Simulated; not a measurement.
# Timings for AlSiN2: HF and r²SCAN

AlSiN2 has 4 atoms, and is taken here as neutral and with spin multiplicity 2. A run at the r²SCAN-D4/def2-SVP level (64 basis functions) finished in 55 s, on 1 thread of an AMD EPYC (Zen 3). Every run below took under a minute.

Neighbour distances: Si–N 1.62 Å, Al–N 1.70 to 1.78 Å. Single points, computed with an electronic-structure code. Settings: unrestricted. Hardware for each run: 1 thread of an AMD EPYC (Zen 3).

| Method | Basis | Energy (hartree) | Wall time | Notes |
| --- | --- | --- | --- | --- |
| r²SCAN-D4 | def2-SVP (64 functions) | −640.95084 | 55 s | no search from other starts |
| HF | STO-3G (28 functions) | −631.96101 | 21 s |  |

No cost ratio is given, since the runs differ in settings. ⟨S²⟩ of the unrestricted determinant reaches 1.78, against 0.75 for a pure spin state. A busy host probably lengthened the run of HF/STO-3G.

The r²SCAN-D4/def2-SVP run was launched with `dft run input.yaml --threads 1 --pin off --max-ram 2610MiB --events-out events.jsonl --progress --plain --runs-dir runs`.

Times are wall-clock times, each measured once on a shared host, where other jobs can slow it. The program was a development build of December 2026, and later builds may differ in speed. Unless noted, its times include a search for a lower state from other starts. Results belong to these settings; their convergence is not shown here.
